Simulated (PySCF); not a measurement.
# The cost of calculations on C5H6O2

C5H6O2 (SMILES C=CC(=C)C(=O)O) has 13 atoms, and is taken here as neutral and with spin multiplicity 1. A TDDFT calculation at the PBE0/def2-SVPD level (194 basis functions) needed 19 s in PySCF, on 1 thread of an Intel Xeon Platinum 8488C (Sapphire Rapids). Every run below took under a minute.

Neighbour distances: C–O 1.21 to 1.34 Å, C–C 1.33 to 1.49 Å, O–H 0.97 Å, C–H 1.07 to 1.08 Å. TDDFT calculations with polarisability, run with PySCF 2.14.0 (with in-house routines). Settings: def2-SVPD (194 functions); density fitting. Each run used 1 thread of an Intel Xeon Platinum 8488C (Sapphire Rapids).

| Method | Lowest singlet excitation (eV) | HOMO–LUMO gap (eV) | Wall time | Notes |
| --- | --- | --- | --- | --- |
| B97-2 | 4.68 | 5.11 | 24 s | 6 singlets and 5 triplets; continuum solvent, benzene |
| PBE0 | 4.70 | 5.39 | 19 s | 1 singlet and 2 triplets |

No cost ratio is given, since the runs differ in settings.

Each time is the wall time of a single run on a shared host, where other jobs can slow it. The results hold for the settings shown, and need not be converged.
